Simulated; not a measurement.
# Timings for C5H9FS: r²SCAN, CCSD(T) and more

C5H9FS (SMILES FC1(S)CCCC1) has 16 atoms, and is taken here as neutral and with spin multiplicity 1. A run at the CCSD(T)/def2-SVP level (147 basis functions) needed 1.9 min, on 2 threads of an Arm Neoverse N1.

Neighbour distances include: C–S 1.82 Å, C–F 1.40 Å, C–C 1.52 to 1.56 Å, S–H 1.35 Å. Single points, computed with an electronic-structure code. Each one ran with 2 threads of an Arm Neoverse N1.

| Method | Basis | Energy (hartree) | Correlation energy (hartree) | HOMO–LUMO gap (eV) | Dipole (D) | Wall time | Notes |
| --- | --- | --- | --- | --- | --- | --- | --- |
| PBE0 | def2-SVPD (222 functions) | −693.20375 | – | 7.41 | 2.02 | 22 s | also forces |
| MP2 | def2-TZVPP (354 functions) | −692.95131 | −1.27750 | – | – | 35 s | 11 frozen orbitals |
| CCSD(T) | def2-SVP (147 functions) | −692.32030 | −1.12107 | – | – | 1.9 min | 11 frozen orbitals |

No ratio to PBE0/def2-SVPD is drawn for MP2/def2-TZVPP or CCSD(T)/def2-SVP, since the runs differ in settings.

Another geometry was used too. Neighbour distances include: C–S 1.84 Å, C–F 1.38 Å, C–C 1.52 to 1.54 Å, S–H 1.33 Å. Single point, run with an electronic-structure code. Settings: def2-SVP (147 functions); no search from other starts. r²SCAN-D4 took 6.6 s on 2 threads of an Arm Neoverse N1. Result: energy −693.45285 hartree, HOMO–LUMO gap 6.08 eV.

The CCSD(T)/def2-SVP run was launched with `dft run input.yaml --threads 2 --pin off --max-ram 5220MiB --events-out events.jsonl --progress --plain --runs-dir runs`.

Times are wall-clock times, each measured once on a shared host, where other jobs can slow it. The times of the program are those of a development build of December 2026. Unless noted, its times include a search for a lower state from other starts. Results belong to these settings; their convergence is not shown here.
